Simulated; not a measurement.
# Timings for CH5F2O: PBE, CCSD(T) and more

CH5F2O (SMILES FCF.[OH3+]) has 9 atoms, and is taken here with a charge of +1 and with spin multiplicity 1. A run at the CCSD(T)/def2-TZVPPD level (242 basis functions) needed 2.1 min, on 4 threads of an Arm Neoverse V2.

Neighbour distances: C–F 1.34 to 1.42 Å, O–H 0.97 to 1.03 Å, C–H 1.09 Å. No bond of normal length joins H3O and CH2F2, which come within 1.44 Å. Single points, run with an electronic-structure code. Each one ran with 4 threads of an Arm Neoverse V2.

| Method | Basis | Energy (hartree) | Correlation energy (hartree) | HOMO–LUMO gap (eV) | Wall time | Notes |
| --- | --- | --- | --- | --- | --- | --- |
| BLYP-D4 | def2-TZVPPD (242 functions) | −315.82438 | – | – | 1.8 s |  |
| PBE-D4 | def2-TZVPPD (242 functions) | −315.54702 | – | – | 1.6 s |  |
| B97M-V | def2-TZVPPD (242 functions) | −315.76589 | – | – | 6.5 s |  |
| r²SCAN-D4 | def2-TZVPPD (242 functions) | −315.72348 | – | – | 3.1 s |  |
| HF | STO-3G (25 functions) | −310.00859 | – | – | 0.10 s |  |
| HSE06-D4 | def2-TZVPPD (242 functions) | −315.53729 | – | – | 2.0 s |  |
| PBE0-D4 | def2-TZVPPD (242 functions) | −315.55112 | – | 9.58 | 1.9 s |  |
| ωB97M-V | def2-TZVPPD (242 functions) | −315.76639 | – | – | 6.5 s |  |
| B2PLYP | def2-TZVPPD (242 functions) | −315.67727 | – | – | 4.4 s | 4 frozen orbitals |
| MP2 | def2-QZVPPD (426 functions) | −315.40565 | −1.01254 | – | 15 s | 4 frozen orbitals |
| CCSD(T) | def2-TZVPPD (242 functions) | −315.36483 | −0.98483 | – | 2.1 min | 4 frozen orbitals |

On like hardware and at like settings, ωB97M-V/def2-TZVPPD took about 4.1 times as long as PBE-D4/def2-TZVPPD, B2PLYP/def2-TZVPPD about 2.7 times and CCSD(T)/def2-TZVPPD about 77 times. No ratio to PBE-D4/def2-TZVPPD is drawn for MP2/def2-QZVPPD, since the runs differ in settings.

The CCSD(T)/def2-TZVPPD run was launched with `dft run in.yaml --threads 4 --pin off --events-out ev --progress --plain --max-ram 9574MiB`.

Each time is the wall time of a single run on a shared host, where other jobs can slow it. The program was a development build of December 2026, and later builds may differ in speed. Unless noted, its times include a search for a lower state from other starts. Results belong to these settings; their convergence is not shown here.
